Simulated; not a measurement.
# How long does CCSD(T) take for AlSiH4O?

AlSiH4O has 7 atoms, and is taken here as neutral and with spin multiplicity 2. A run at the CCSD(T)/def2-TZVPP level (171 basis functions) needed 54 s, on 2 threads of an Arm Neoverse V2. Every run below took under a minute.

Neighbour distances: Si–O 1.63 Å, Al–O 1.69 Å, Si–H 1.49 Å, Al–H 1.58 Å. Single points, computed with an electronic-structure code. Settings: def2-TZVPP (171 functions); unrestricted. Hardware for each run: 2 threads of an Arm Neoverse V2.
- PBE-D4: 2.1 s; energy −609.25316 hartree
- r²SCAN-D4: 4.9 s; energy −609.53855 hartree
- B3LYP-D4: 2.9 s; energy −609.68759 hartree
- PBE0-D4: 3.0 s; energy −609.30780 hartree
- ωB97M-V: 10 s; energy −609.55672 hartree
- CCSD(T) (11 frozen orbitals): 54 s; energy −608.61392 hartree, correlation energy −0.46542 hartree

No ratio to PBE-D4 is drawn for the higher levels, because of different settings or searches for a lower state.

The CCSD(T) run was launched with `dft run in.yaml --threads 2 --pin off --events-out ev --progress --plain --max-ram 4352MiB`.

Times are wall-clock times, each measured once on a host shared with other jobs, which makes it rough. The times of the program are those of a development build of December 2026. Unless noted, its times include a search for a lower state from other starts. Results belong to these settings; their convergence is not shown here.
